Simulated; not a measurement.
# What PBE and CCSD(T) cost for La2O3

La2O3 has 5 atoms, and is taken here with a charge of −1 and with spin multiplicity 2. A run at the CCSD(T)/def2-SVPD level (139 basis functions) finished in 4.3 min, on 4 threads of an Intel Xeon at 2.5 GHz, building on an earlier run. Every run below took under five minutes.

Neighbour distances: La–La 4.36 Å, La–O 2.05 to 2.32 Å, O–O 1.46 Å. Single points, computed with an electronic-structure code. Settings: unrestricted; no search from other starts; core potential; started from an earlier run. Each one ran with 4 threads of an Intel Xeon at 2.5 GHz.

| Method | Basis | Energy (hartree) | Correlation energy (hartree) | Wall time | Notes |
| --- | --- | --- | --- | --- | --- |
| PBE-D4 | def2-TZVPD (206 functions) | −288.84147 | – | 52 s | also forces |
| r²SCAN-D4 | def2-TZVPD (206 functions) | −288.93432 | – | 53 s |  |
| B3LYP-D4 | def2-TZVPD (206 functions) | −289.04345 | – | 41 s |  |
| LC-ωPBE | def2-TZVPD (206 functions) | −288.88784 | – | 98 s |  |
| PBE0-D4 | def2-TZVPD (206 functions) | −288.76346 | – | 36 s |  |
| MP2 | def2-TZVPD (206 functions) | −288.19720 | −1.16071 | 28 s | 3 frozen orbitals |
| CCSD(T) | def2-SVPD (139 functions) | −287.77794 | −1.00977 | 4.3 min | 3 frozen orbitals |

No ratio to PBE-D4/def2-TZVPD is drawn for the higher levels, since the runs differ in settings. The highest filled level lies above zero in at least one run, where the extra charge is then held only by the finite basis. ⟨S²⟩ of the unrestricted determinant reaches 1.35, against 0.75 for a pure spin state. The T1 diagnostic reaches 0.063, so coupled cluster is less dependable here than usual.

The CCSD(T)/def2-SVPD run was launched with `dft run in.yaml --threads 4 --pin off --events-out ev --progress --plain --max-ram 4787MiB`.

Times are wall-clock times, each measured once on a shared host, where other jobs can slow it. The times of the program are those of a development build of December 2026. Results belong to these settings; their convergence is not shown here.
